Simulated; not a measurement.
# What PBE and r²SCAN cost for Pd2AuIn

The system is a crystal of composition Pd2AuIn. A relaxation of cell and atoms at the r²SCAN level (4 atoms, 12×12×12 k mesh) took 2.4 min, on 1 thread of an Arm Neoverse V1. Every run below took under five minutes.

Starting cell: 4 atoms, space group Fm-3m, edges of 4.605 Å, angles of 60°, 17.27 Å³ per atom. Relaxations of cell and atoms, run with an electronic-structure code. Settings: a 12×12×12 k mesh; no spin polarisation.

| Method | Basis | Relaxed volume (Å³/atom) | Gap (eV) | Wall time | Hardware |
| --- | --- | --- | --- | --- | --- |
| PBE | PAW, 420 eV | 17.19 | none | 44 s | 1 thread, Intel Xeon Platinum 8259CL (Cascade Lake) |
| r²SCAN | PAW, 500 eV | 16.69 | none | 2.4 min | 1 thread, Arm Neoverse V1 |

No cost ratio is given, since the runs differ in hardware and settings.

The r²SCAN run was launched with `dft run input.yaml --threads 1 --pin off --max-ram 2560MiB --backend cpu --events-out ev --progress --plain --runs-dir out`.

Each time is the wall time of a single run on a host shared with other jobs, which makes it rough. The program was a development build of December 2026, and later builds may differ in speed. Results belong to these settings; their convergence is not shown here.
